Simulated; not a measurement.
# The cost of calculations on CH7GaSn

CH7GaSn has 10 atoms, and is taken here with a charge of +1 and with spin multiplicity 2. A run at the CCSD(T)/def2-SVP level (107 basis functions) finished in 4.2 min, on 1 thread of an Arm Neoverse V2. Every run below took under five minutes.

Neighbour distances include: Ga–Sn 2.62 Å, Sn–C 2.15 Å, Sn–H 1.72 Å, Ga–H 1.57 to 1.58 Å. Single points, computed with an electronic-structure code. Settings: def2-SVP (107 functions); unrestricted; core potential. Each one ran with 1 thread of an Arm Neoverse V2.

| Method | Energy (hartree) | Correlation energy (hartree) | Wall time | Notes |
| --- | --- | --- | --- | --- |
| PBE | −2180.45989 | – | 19 s |  |
| revPBE | −2180.72284 | – | 19 s |  |
| r²SCAN | −2180.86873 | – | 46 s |  |
| HF | −2177.91569 | – | 11 s |  |
| B3LYP | −2180.95261 | – | 28 s |  |
| CAM-B3LYP | −2180.88796 | – | 32 s |  |
| PBE0 | −2180.52178 | – | 30 s |  |
| MP2 | −2178.37899 | −0.46330 | 11 s | 14 frozen orbitals |
| CCSD(T) | −2178.43492 | −0.51924 | 4.2 min | 14 frozen orbitals |

No ratio to PBE is drawn for the higher levels, because of different settings or searches for a lower state. MP2 gives 89 % of the correlation energy of CCSD(T).

The CCSD(T) run was launched with `dft run in.yaml --threads 1 --pin off --max-ram 2610MiB --events-out events.jsonl --progress --plain --runs-dir runs`.

Each time is the wall time of a single run on a host shared with other jobs, which makes it rough. The times of the program are those of a development build of December 2026. Unless noted, its times include a search for a lower state from other starts. The results hold for the settings shown, and need not be converged.
